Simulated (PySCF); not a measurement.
# C5H9O2 at 2 levels of theory: results, times and hardware

C5H9O2 has 16 atoms, and is taken here with a charge of −1 and with spin multiplicity 1. A run at the ωB97X-D3(BJ)/ma-def2-SVP level (171 basis functions) finished in 18 s in PySCF, on 1 thread of an Arm Neoverse N1. Every run below took under a minute.

Neighbour distances: C–O 1.35 Å, C–C 1.34 to 1.54 Å, O–H 1.19 to 1.20 Å, C–H 1.10 to 1.14 Å. Single points, computed with PySCF 2.14.0 (with in-house routines). Settings: density fitting. Each one ran with 1 thread of an Arm Neoverse N1.

| Method | Basis | Energy (hartree) | HOMO–LUMO gap (eV) | Wall time |
| --- | --- | --- | --- | --- |
| BHandHLYP | 6-31G (81 functions) | −346.04127 | 8.50 | 7.3 s |
| ωB97X-D3(BJ) | ma-def2-SVP (171 functions) | −346.28094 | 8.58 | 18 s |

No cost ratio is given, since the runs differ in settings.

Each time is the wall time of a single run on a shared host, where other jobs can slow it. Results belong to these settings; their convergence is not shown here.
